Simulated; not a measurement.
# BSiH2I: results and run times by method

BSiH2I has 5 atoms, and is taken here as neutral and with spin multiplicity 1. A run at the CCSD(T)/def2-TZVPP level (151 basis functions) finished in 17 s, on 2 threads of an Intel Xeon Platinum 8488C (Sapphire Rapids).

Neighbour distances: B–I 2.10 Å, B–Si 1.79 Å, I–H 1.67 Å, B–H 1.28 Å. Single points, run with an electronic-structure code. Settings: def2-TZVPP (151 functions); core potential. Each run used 2 threads of an Intel Xeon Platinum 8488C (Sapphire Rapids).
- PBE-D4: 1.1 s; energy −612.92501 hartree
- r²SCAN-D4: 1.9 s; energy −613.18595 hartree
- B3LYP-D4: 1.6 s; energy −613.23996 hartree
- PBE0-D4: 1.4 s; energy −612.97191 hartree, HOMO–LUMO gap 3.44 eV
- ωB97M-V: 4.6 s; energy −613.05370 hartree
- CCSD(T) (10 frozen orbitals): 17 s; energy −612.02471 hartree, correlation energy −0.75494 hartree

With matching settings and hardware, r²SCAN-D4 took about 1.8 times as long as PBE-D4, ωB97M-V about 4.3 times and CCSD(T) about 16 times.

The CCSD(T) run was launched with `dft run in.yaml --threads 2 --pin off --events-out ev --progress --plain --max-ram 4352MiB`.

Times are wall-clock times, each measured once on a shared host, where other jobs can slow it. The times of the program are those of a development build of December 2026. Unless noted, its times include a search for a lower state from other starts. The results hold for the settings shown, and need not be converged.
